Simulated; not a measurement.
# What HF and r²SCAN cost for Si2H6O

Si2H6O has 9 atoms, and is taken here with a charge of +1 and with spin multiplicity 2. A run at the r²SCAN-D4/def2-SVP level (80 basis functions) took 12 s, on 1 thread of an Intel Xeon at 2.5 GHz (Skylake/Cascade Lake). Every run below took under a minute.

Neighbour distances: Si–O 1.59 Å, Si–H 1.43 to 1.45 Å, O–H 0.96 Å. No bond of normal length joins SiH3O and SiH3, which come within 9.36 Å. Single points, run with an electronic-structure code. Settings: unrestricted. Hardware for each run: 1 thread of an Intel Xeon at 2.5 GHz (Skylake/Cascade Lake).
- r²SCAN-D4 (def2-SVP, 80 functions; no search from other starts): 12 s; energy −657.12585 hartree
- HF (STO-3G, 29 functions): 1.6 s; energy −648.21897 hartree

No ratio is drawn from the two times, since the runs differ in settings. A busy host probably lengthened the run of r²SCAN-D4/def2-SVP.

The r²SCAN-D4/def2-SVP run was launched with `dft run input.yaml --threads 1 --pin off --max-ram 2610MiB --events-out events.jsonl --progress --plain --runs-dir runs`.

Each time is the wall time of a single run on a host shared with other jobs, which makes it rough. The times of the program are those of a development build of December 2026. Unless noted, its times include a search for a lower state from other starts. Results belong to these settings; their convergence is not shown here.
